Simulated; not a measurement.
# Timings for C2H5FS2Si: PBE, CCSD(T) and more

C2H5FS2Si (SMILES C=C(S)S[SiH2]F) has 11 atoms, and is taken here as neutral and with spin multiplicity 1. A run at the CCSD(T)/def2-TZVPP level (289 basis functions) needed 6.7 min, on 4 threads of an Arm Neoverse V1.

Neighbour distances include: Si–S 2.12 Å, Si–F 1.60 Å, C–S 1.76 to 1.78 Å, C–C 1.33 Å. Single points, run with an electronic-structure code. Each run used 4 threads of an Arm Neoverse V1.

| Method | Basis | Energy (hartree) | Correlation energy (hartree) | HOMO–LUMO gap (eV) | Dipole (D) | Wall time | Notes |
| --- | --- | --- | --- | --- | --- | --- | --- |
| PBE-D4 | def2-TZVPP (289 functions) | −1264.43233 | – | 4.10 | 0.84 | 3.8 s | also forces |
| r²SCAN-D4 | def2-TZVPP (289 functions) | −1264.94833 | – | 4.49 | 0.82 | 7.5 s | also forces |
| B3LYP-D4 | def2-TZVPP (289 functions) | −1265.18991 | – | 5.71 | 0.85 | 8.5 s | also forces |
| PBE0-D4 | def2-TZVPP (289 functions) | −1264.53108 | – | 6.13 | – | 5.5 s |  |
| ωB97X-V | def2-TZVPP (289 functions) | −1264.88900 | – | 10.55 | – | 13 s |  |
| B2PLYP | def2-TZVPP (289 functions) | −1264.61503 | – | – | – | 9.5 s | 18 frozen orbitals |
| MP2 | def2-QZVPP (531 functions) | −1263.42426 | −1.13164 | – | – | 45 s | 18 frozen orbitals |
| CCSD(T) | def2-TZVPP (289 functions) | −1263.39968 | −1.14699 | – | – | 6.7 min | 18 frozen orbitals |

On like hardware and at like settings, r²SCAN-D4/def2-TZVPP took about 2.0 times as long as PBE-D4/def2-TZVPP, and B3LYP-D4/def2-TZVPP about 2.3 times. No ratio to PBE-D4/def2-TZVPP is drawn for the other higher levels, since the runs differ in settings.

The CCSD(T)/def2-TZVPP run was launched with `dft run in.yaml --threads 4 --pin off --events-out ev --progress --plain --max-ram 10444MiB`.

Times are wall-clock times, each measured once on a shared host, where other jobs can slow it. The program was a development build of December 2026, and later builds may differ in speed. Unless noted, its times include a search for a lower state from other starts. Results belong to these settings; their convergence is not shown here.
